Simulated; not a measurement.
# How long does CCSD(T) take for C4H10OSe?

C4H10OSe (SMILES CCOC[Se]C) has 16 atoms, and is taken here as neutral and with spin multiplicity 1. A run at the CCSD(T)/def2-SVP level (152 basis functions) finished in 51 s, on 4 threads of an Arm Neoverse V1.

Neighbour distances: C–Se 1.97 to 2.00 Å, C–O 1.38 to 1.41 Å, C–C 1.52 Å, C–H 1.10 to 1.11 Å. Single points, run with an electronic-structure code. Each run used 4 threads of an Arm Neoverse V1.
- MP2 (def2-TZVPP, 343 functions; 14 frozen orbitals): 11 s; energy −2633.28543 hartree, correlation energy −1.21678 hartree
- CCSD(T) (def2-SVP, 152 functions; 14 frozen orbitals): 51 s; energy −2632.59415 hartree, correlation energy −1.09008 hartree

No ratio is drawn from the two times, since the runs differ in settings.

Another geometry was used too. Neighbour distances: C–Se 1.95 to 1.96 Å, C–O 1.39 to 1.41 Å, C–C 1.53 Å, C–H 1.09 to 1.10 Å. Single point, run with an electronic-structure code. Settings: def2-SVP (152 functions); no search from other starts. r²SCAN-D4 took 2.2 s on 4 threads of an Arm Neoverse V1. Result: energy −2634.58671 hartree.

The CCSD(T)/def2-SVP run was launched with `dft run input.yaml --threads 4 --pin off --max-ram 7830MiB --events-out events.jsonl --progress --plain --runs-dir runs`.

Times are wall-clock times, each measured once on a host shared with other jobs, which makes it rough. The times of the program are those of a development build of December 2026. Unless noted, its times include a search for a lower state from other starts. The results hold for the settings shown, and need not be converged.
